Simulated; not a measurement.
# C2H8AlFS at 2 levels of theory: results, times and hardware

C2H8AlFS has 13 atoms, and is taken here as neutral and with spin multiplicity 1. A geometry optimisation at the B3LYP-D4/def2-SVP level (118 basis functions) needed 92 s, on 4 threads of an Arm Neoverse N1. Every run below took under five minutes.

Neighbour distances at the start: Al–F 1.68 Å, Al–C 1.95 to 1.97 Å, S–H 1.35 to 1.36 Å, C–H 1.10 to 1.11 Å. No bond of normal length joins C2H6AlF and H2S, which come within 2.14 Å. Geometry optimisation, run with an electronic-structure code. Settings: def2-SVP (118 functions); unrestricted. B3LYP-D4 took 92 s on 4 threads of an Arm Neoverse N1. Result: energy −821.31244 hartree, dipole 3.03 D.

Neighbour distances at the start: Al–F 1.74 Å, Al–C 1.94 to 1.95 Å, S–H 1.35 to 1.36 Å, C–H 1.10 Å. No bond of normal length joins C2H6AlF and H2S, which come within 2.18 Å. Geometry optimisation, computed with an electronic-structure code. Settings: def2-SVP (118 functions); unrestricted. PBE0 took 1.7 min on 4 threads of an Arm Neoverse N1. Result: energy −820.80343 hartree, dipole 3.02 D.

The B3LYP-D4 run was launched with `dft run input.yaml --threads 4 --pin off --max-ram 5120MiB --backend cpu --events-out ev --progress --plain --runs-dir out`.

Times are wall-clock times, each measured once on a host shared with other jobs, which makes it rough. The times of the program are those of a development build of December 2026. Unless noted, its times include a search for a lower state from other starts. The results hold for the settings shown, and need not be converged.
